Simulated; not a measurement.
# The cost of calculations on C5H5BrO

C5H5BrO (SMILES C=CC(=C)C(=O)Br) has 12 atoms, and is taken here as neutral and with spin multiplicity 3, which need not be its ground state. A run at the PBE0/def2-SVPD level (204 basis functions) finished in 14 s, on 4 threads of an Arm Neoverse V1. Every run below took under a minute.

Neighbour distances: C–Br 2.01 Å, C–O 1.19 Å, C–C 1.34 to 1.50 Å, C–H 1.09 to 1.10 Å. Single point, run with an electronic-structure code. Settings: def2-SVPD (204 functions); unrestricted. PBE0 took 14 s on 4 threads of an Arm Neoverse V1. Result: energy −2841.67300 hartree.

Another geometry was used too. Neighbour distances: C–Br 1.99 Å, C–O 1.18 Å, C–C 1.33 to 1.47 Å, C–H 1.08 Å. Single point, computed with an electronic-structure code. Settings: def2-SVP (141 functions); unrestricted; no search from other starts. r²SCAN-D4 took 4.5 s on 4 threads of an Arm Neoverse V1. Result: energy −2842.10982 hartree.

The PBE0/def2-SVPD run was launched with `dft run input.yaml --threads 4 --pin off --max-ram 7830MiB --events-out events.jsonl --progress --plain --runs-dir runs`.

Times are wall-clock times, each measured once on a shared host, where other jobs can slow it. The times of the program are those of a development build of December 2026. Unless noted, its times include a search for a lower state from other starts. The results hold for the settings shown, and need not be converged.
